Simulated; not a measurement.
# Pt3: results and run times by method

Pt3 has 3 atoms, and is taken here as neutral and with spin multiplicity 5, which need not be its ground state. A run at the RPA@PBE/def2-TZVP level (120 basis functions) finished in 6.5 s, on 4 threads of an Arm Neoverse V1, building on an earlier run. Every run below took under a minute.

Neighbour distances: Pt–Pt 2.50 to 2.51 Å. Single points, run with an electronic-structure code. Settings: def2-TZVP (120 functions); unrestricted; no search from other starts; core potential; started from an earlier run. Each run used 4 threads of an Arm Neoverse V1.

| Method | Energy (hartree) | Correlation energy (hartree) | Wall time | Notes |
| --- | --- | --- | --- | --- |
| LDA | −357.49253 | – | 3.8 s |  |
| PBE-D4 | −358.14159 | – | 8.0 s |  |
| r²SCAN-D4 | −358.15001 | – | 8.0 s |  |
| B3LYP-D4 | −358.10933 | – | 6.5 s |  |
| HSE06-D4 | −357.94845 | – | 6.0 s |  |
| LC-ωPBE | −357.96496 | – | 14 s |  |
| RPA@PBE | −356.81323 | −1.74055 | 6.5 s | no frozen orbitals |

No ratio to PBE-D4 is drawn for the higher levels, because of a start from an earlier run.

The RPA@PBE run was launched with `dft run in.yaml --threads 4 --pin off --events-out ev --progress --plain --max-ram 3916MiB`.

Each time is the wall time of a single run on a host shared with other jobs, which makes it rough. The program was a development build of December 2026, and later builds may differ in speed. The results hold for the settings shown, and need not be converged.
